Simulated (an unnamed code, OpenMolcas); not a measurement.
# The cost of calculations on CH4BN

CH4BN (SMILES B1CN1) has 7 atoms, and is taken here as neutral and with spin multiplicity 1. A run at the CCSD(T)/def2-QZVPP level (291 basis functions) took 8.6 min in the unnamed code, on 2 threads of an Intel Xeon Platinum 8581C (Emerald Rapids).

Neighbour distances include: C–N 1.47 Å, B–N 1.34 Å, B–C 1.56 Å, N–H 1.00 Å. Single points, computed with the unnamed code. Hardware for each run: 2 threads of an Intel Xeon Platinum 8581C (Emerald Rapids).

| Method | Basis | Energy (hartree) | Correlation energy (hartree) | HOMO–LUMO gap (eV) | Dipole (D) | Wall time | Notes |
| --- | --- | --- | --- | --- | --- | --- | --- |
| LDA | def2-TZVPP (149 functions) | −119.01311 | – | 5.52 | – | 0.50 s |  |
| revPBE-D4 | def2-TZVPP (149 functions) | −120.10297 | – | 5.69 | – | 0.86 s |  |
| B97M-V | def2-TZVPP (149 functions) | −120.12671 | – | 6.26 | – | 2.5 s |  |
| r²SCAN-D4 | def2-TZVPP (149 functions) | −120.05020 | – | 6.24 | 1.18 | 1.4 s | also forces |
| HSE06-D4 | def2-TZVPP (149 functions) | −119.97080 | – | 7.15 | – | 1.1 s |  |
| LC-ωPBE | def2-TZVPP (149 functions) | −120.04435 | – | 12.99 | – | 1.0 s |  |
| PBE0-D4 | def2-TZVPP (149 functions) | −119.97823 | – | 7.94 | – | 1.1 s |  |
| PBE-QIDH | def2-TZVPP (149 functions) | −119.95475 | – | – | – | 1.6 s | 3 frozen orbitals |
| RPA@PBE | def2-TZVPP (149 functions) | −120.09742 | −0.78595 | – | – | 1.8 s | 3 frozen orbitals |
| CCSD(T) | def2-TZVPP (149 functions) | −119.85731 | −0.51951 | – | – | 8.0 s | 3 frozen orbitals |
| CCSD(T) | def2-QZVPP (291 functions) | −119.89103 | −0.54735 | – | – | 8.6 min | 3 frozen orbitals |

At the same numerical settings on the same kind of machine, PBE-QIDH/def2-TZVPP took about 0.65 times as long as B97M-V/def2-TZVPP, RPA@PBE/def2-TZVPP about 0.72 times and CCSD(T)/def2-TZVPP about 3.3 times. A ratio under one can come from fewer iterations or a quieter host. No ratio to B97M-V/def2-TZVPP is drawn for CCSD(T)/def2-QZVPP, since the runs differ in settings.

Another geometry was used too. Neighbour distances include: C–N 1.46 Å, B–N 1.34 Å, B–C 1.55 Å, N–H 1.00 Å. Single points, run with OpenMolcas 26.06. Hardware for each run: 1 thread of an Arm Neoverse V2.

| Method | Basis | Energy (hartree) | Correlation energy (hartree) | HOMO–LUMO gap (eV) | Dipole (D) | Notes |
| --- | --- | --- | --- | --- | --- | --- |
| PBE | def2-TZVP (117 functions) | −119.95847 | – | 5.56 | 1.30 | also forces |
| TPSS | def2-TZVP (117 functions) | −120.14882 | – | 5.86 | 1.25 | also forces |
| HF | def2-TZVP (117 functions) | −119.33548 | – | 14.05 | 0.94 | also forces |
| B3LYP | aug-cc-pVDZ (105 functions) | −120.09595 | – | 7.20 | 1.13 | also forces |
| MP2 | def2-TZVP (117 functions) | −119.80000 | −0.46452 | – | – | 3 frozen orbitals |
| CCSD(T) | def2-TZVP (117 functions) | −119.84500 | −0.50952 | – | – | 3 frozen orbitals; Cholesky decomposition |

The CCSD(T)/def2-QZVPP run was launched with `dft run in.yaml --threads 2 --pin off --events-out ev --progress --plain --max-ram 4352MiB`.

Each time is the wall time of a single run on a shared host, where other jobs can slow it. The times of the unnamed code are those of a development build of December 2026. Unless noted, its times include a search for a lower state from other starts. Results belong to these settings; their convergence is not shown here.
